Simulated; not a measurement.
# TiAl9 at 2 levels of theory: results, times and hardware

TiAl9 has 10 atoms, and is taken here with a charge of +1 and with spin multiplicity 1. A run at the PBE0-D4/def2-TZVP level (378 basis functions) finished in 44 s, on 4 threads of an Arm Neoverse V1, building on an earlier run. Every run below took under a minute.

Neighbour distances: Ti–Al 2.56 to 2.65 Å, Al–Al 2.51 to 3.02 Å. Single points, computed with an electronic-structure code. Settings: def2-TZVP (378 functions); no search from other starts; started from an earlier run. Each run used 4 threads of an Arm Neoverse V1.

| Method | Energy (hartree) | HOMO–LUMO gap (eV) | Wall time |
| --- | --- | --- | --- |
| PBE-D4 | −3029.89352 | 0.54 | 16 s |
| PBE0-D4 | −3030.04397 | 1.88 | 44 s |

No ratio is drawn from the two times, because of a start from an earlier run.

The PBE0-D4 run was launched with `dft run in.yaml --threads 4 --pin off --events-out ev --progress --plain --max-ram 6963MiB`.

Each time is the wall time of a single run on a host shared with other jobs, which makes it rough. The program was a development build of December 2026, and later builds may differ in speed. The results hold for the settings shown, and need not be converged.
